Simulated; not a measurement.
# SnH2SO: results and run times by method

SnH2SO has 5 atoms, and is taken here as neutral and with spin multiplicity 1. A run at the CCSD(T)/def2-TZVPP level (151 basis functions) took 27 s, on 2 threads of an AMD EPYC 7R32.

Neighbour distances include: Sn–S 2.50 Å, Sn–O 2.35 Å, S–O 1.76 Å, Sn–H 1.77 Å. Single points, run with an electronic-structure code. Settings: def2-TZVPP (151 functions); core potential. Hardware for each run: 2 threads of an AMD EPYC 7R32.

| Method | Energy (hartree) | Correlation energy (hartree) | HOMO–LUMO gap (eV) | Wall time | Notes |
| --- | --- | --- | --- | --- | --- |
| PBE-D4 | −688.70365 | – | – | 1.2 s |  |
| r²SCAN-D4 | −688.96172 | – | – | 2.4 s |  |
| B3LYP-D4 | −689.04683 | – | – | 1.9 s |  |
| PBE0-D4 | −688.73409 | – | 4.05 | 1.8 s |  |
| ωB97M-V | −688.85327 | – | – | 6.0 s |  |
| CCSD(T) | −687.69828 | −0.77233 | – | 27 s | 10 frozen orbitals |

On like hardware and at like settings, r²SCAN-D4 took about 1.9 times as long as PBE-D4, ωB97M-V about 4.8 times and CCSD(T) about 22 times.

The CCSD(T) run was launched with `dft run in.yaml --threads 2 --pin off --events-out ev --progress --plain --max-ram 4352MiB`.

Times are wall-clock times, each measured once on a host shared with other jobs, which makes it rough. The times of the program are those of a development build of December 2026. Unless noted, its times include a search for a lower state from other starts. Results belong to these settings; their convergence is not shown here.
